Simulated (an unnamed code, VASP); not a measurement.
# How long does HSE06 take for Ga4P3N?

The system is a periodic cell of composition Ga4P3N. A run at the HSE06 level (64 atoms, 1×1×1 shifted k mesh) needed 34 s in the unnamed code, on one NVIDIA H100 GPU and 4 threads of an AMD EPYC 7R13 (Zen 3).

Cell: 64 atoms, space group P1, edges of 10.404 Å, angles of 90°, 17.59 Å³ per atom. Single point with forces, populations and analysis of states, run with the unnamed code. Settings: plane waves to 420 eV with PAW; a 1×1×1 shifted k mesh; no spin polarisation; symmetry off. HSE06 took 34 s on one NVIDIA H100 GPU and 4 threads of an AMD EPYC 7R13 (Zen 3). Result: gap 2.23 eV, largest force 0.071 eV/Å.

The cell is the same as above. Single point with forces and stress, run with VASP 6.6.1. Settings: plane waves to 520 eV with PAW (Ga_d, N, P); a 1×1×1 shifted k mesh; no spin polarisation; symmetry off. PBEsol result: gap 1.10 eV, pressure −0.1 GPa, largest force 0.067 eV/Å.

The HSE06 run was launched with `dft run in.yaml --threads 4 --pin off --max-ram 42750MiB --runs-dir r --events-out ev --progress --plain --backend cuda --devices 0, --max-vram 37GiB`.

Each time is the wall time of a single run on a host shared with other jobs, which makes it rough. Other jobs may have used the GPU too. The times of the unnamed code are those of a development build of December 2026. Gaps are read on the k mesh, which can miss the band edges. Results belong to these settings; their convergence is not shown here.
